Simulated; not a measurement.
# PF at 12 levels of theory: results, times and hardware

PF has 2 atoms, and is taken here as neutral and with spin multiplicity 5, which need not be its ground state. A run at the CCSD(T)/def2-QZVPP level (127 basis functions) needed 8.5 s, on 4 threads of an Arm Neoverse V1.

Neighbour distances: P–F 1.59 Å. Single points, computed with an electronic-structure code.

| Method | Basis | Energy (hartree) | Correlation energy (hartree) | Wall time | Hardware | Notes |
| --- | --- | --- | --- | --- | --- | --- |
| PBE | cc-pVDZ (32 functions) | −440.61403 | – | 0.66 s | 1 thread, AMD EPYC 7R13 (Zen 3) | unrestricted |
| r²SCAN | cc-pVDZ (32 functions) | −440.80785 | – | 0.88 s | 1 thread, AMD EPYC 7R13 (Zen 3) | unrestricted |
| HF | cc-pVDZ (32 functions) | −439.91102 | – | 0.18 s | 1 thread, AMD EPYC 7R13 (Zen 3) | unrestricted |
| B3LYP | cc-pVDZ (32 functions) | −440.86986 | – | 0.51 s | 1 thread, AMD EPYC 7R13 (Zen 3) | unrestricted |
| PBE0 | cc-pVDZ (32 functions) | −440.64301 | – | 0.52 s | 1 thread, AMD EPYC 7R13 (Zen 3) | unrestricted |
| ωB97M-V | cc-pVDZ (32 functions) | −440.80409 | – | 1.8 s | 1 thread, AMD EPYC 7R13 (Zen 3) | unrestricted |
| B2PLYP | cc-pVDZ (32 functions) | −440.65558 | – | 0.57 s | 1 thread, AMD EPYC 7R13 (Zen 3) | 6 frozen orbitals; unrestricted |
| RPA@PBE | cc-pVDZ (32 functions) | −440.27471 | −0.38999 | 1.3 s | 1 thread, AMD EPYC 7R13 (Zen 3) | 6 frozen orbitals; unrestricted |
| CCSD(T) | cc-pVDZ (32 functions) | −440.16591 | −0.25489 | 0.90 s | 1 thread, AMD EPYC 7R13 (Zen 3) | 6 frozen orbitals; unrestricted |
| CCSD(T) | def2-QZVPP (127 functions) | −440.37482 | −0.37192 | 8.5 s | 4 threads, Arm Neoverse V1 | 6 frozen orbitals; unrestricted |
| CCSDT(Q) | cc-pVDZ (32 functions) | −440.16707 | −0.25605 | 6.0 s | 1 thread, AMD EPYC 7R13 (Zen 3) | 6 frozen orbitals; unrestricted |
| CCSDTQ | cc-pVDZ (32 functions) | −440.16699 | −0.25596 | 49 s | 1 × NVIDIA H100 + 2 threads, AMD EPYC 7R13 (Zen 3) | 6 frozen orbitals; unrestricted |
| full CI | 6-31G (22 functions) | −439.96539 | – | 2.4 min | 1 thread, Arm Neoverse V2 | 6 frozen orbitals; restricted open-shell |

No ratio to PBE/cc-pVDZ is drawn for the higher levels, because of different hardware or settings or searches for a lower state. CCSDTQ/cc-pVDZ lies 1.08 millihartree below CCSD(T)/cc-pVDZ.

The CCSD(T)/def2-QZVPP run was launched with `dft run in.yaml --threads 4 --pin off --events-out ev --progress --plain --max-ram 9574MiB`.

Each time is the wall time of a single run on a host shared with other jobs, which makes it rough. Other jobs may have used the GPU too. The times of the program are those of a development build of December 2026. Unless noted, its times include a search for a lower state from other starts. Results belong to these settings; their convergence is not shown here.
